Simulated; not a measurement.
# C6H12N: results and run times by method

C6H12N (SMILES CC1=CC[NH2+]CC1) has 19 atoms, and is taken here with a charge of +1 and with spin multiplicity 3, which need not be its ground state. A run at the PBE0/def2-SVPD level (236 basis functions) took 10 s, on 4 threads of an Arm Neoverse V1. Every run below took under a minute.

Neighbour distances: C–N 1.51 Å, C–C 1.34 to 1.52 Å, N–H 1.03 Å, C–H 1.09 to 1.11 Å. Single point, run with an electronic-structure code. Settings: def2-SVPD (236 functions); unrestricted. PBE0 took 10 s on 4 threads of an Arm Neoverse V1. Result: energy −289.67896 hartree.

Another geometry was used too. Neighbour distances: C–N 1.49 Å, C–C 1.33 to 1.52 Å, N–H 1.02 to 1.03 Å, C–H 1.08 to 1.09 Å. Single point, computed with an electronic-structure code. Settings: def2-SVP (158 functions); unrestricted; no search from other starts. r²SCAN-D4 took 4.5 s on 4 threads of an Arm Neoverse V1. Result: energy −289.82489 hartree.

The PBE0/def2-SVPD run was launched with `dft run input.yaml --threads 4 --pin off --max-ram 7830MiB --events-out events.jsonl --progress --plain --runs-dir runs`.

Times are wall-clock times, each measured once on a host shared with other jobs, which makes it rough. The program was a development build of December 2026, and later builds may differ in speed. Unless noted, its times include a search for a lower state from other starts. Results belong to these settings; their convergence is not shown here.
